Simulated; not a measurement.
# How long does PBE0 take for In2H2O4?

In2H2O4 has 8 atoms, and is taken here with a charge of −1 and with spin multiplicity 2. A run at the PBE0-D4/def2-TZVPD level (290 basis functions) needed 31 s, on 4 threads of an Intel Xeon at 2.5 GHz. Every run below took under a minute.

Neighbour distances: In–In 2.93 Å, In–O 1.99 to 2.05 Å, O–H 0.97 Å. Single points, computed with an electronic-structure code. Settings: def2-TZVPD (290 functions); unrestricted; no search from other starts; core potential. Hardware for each run: 4 threads of an Intel Xeon at 2.5 GHz.
- PBE-D4 (started from an earlier run): 12 s; energy −682.34095 hartree
- PBE0-D4: 31 s; energy −682.29900 hartree

No ratio is drawn from the two times, since the runs differ in settings. The highest filled level lies above zero in at least one run, where the extra charge is then held only by the finite basis.

The PBE0-D4 run was launched with `dft run in.yaml --threads 4 --pin off --events-out ev --progress --plain --max-ram 4787MiB`.

Times are wall-clock times, each measured once on a host shared with other jobs, which makes it rough. The times of the program are those of a development build of December 2026. Results belong to these settings; their convergence is not shown here.
